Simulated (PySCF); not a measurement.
# How long does PBE0 take for C6H7?

C6H7 (SMILES [C-]#CC1CCC1) has 13 atoms, and is taken here with a charge of −1 and with spin multiplicity 1. An NMR calculation at the PBE0/pcSseg-1 level (137 basis functions) finished in 23 s in PySCF, on 1 thread of an Arm Neoverse V1. Every run below took under a minute.

Neighbour distances: C–C 1.23 to 1.56 Å, C–H 1.09 to 1.11 Å. NMR calculations with field gradients, computed with PySCF 2.14.0 (with in-house routines). Settings: density fitting.
- KT3 (def2-TZVP, 228 functions; also a triplet excitation): 36 s on 1 thread of an Arm Neoverse V2; mean C shielding 124.4 ppm, mean H shielding 29.75 ppm, HOMO–LUMO gap 3.18 eV
- PBE0 (pcSseg-1, 137 functions; also fields on a grid): 23 s on 1 thread of an Arm Neoverse V1; mean C shielding 117.3 ppm, mean H shielding 29.70 ppm, HOMO–LUMO gap 5.26 eV

No ratio is drawn from the two times, since the runs differ in hardware and settings.

Each time is the wall time of a single run on a host shared with other jobs, which makes it rough. The results hold for the settings shown, and need not be converged.
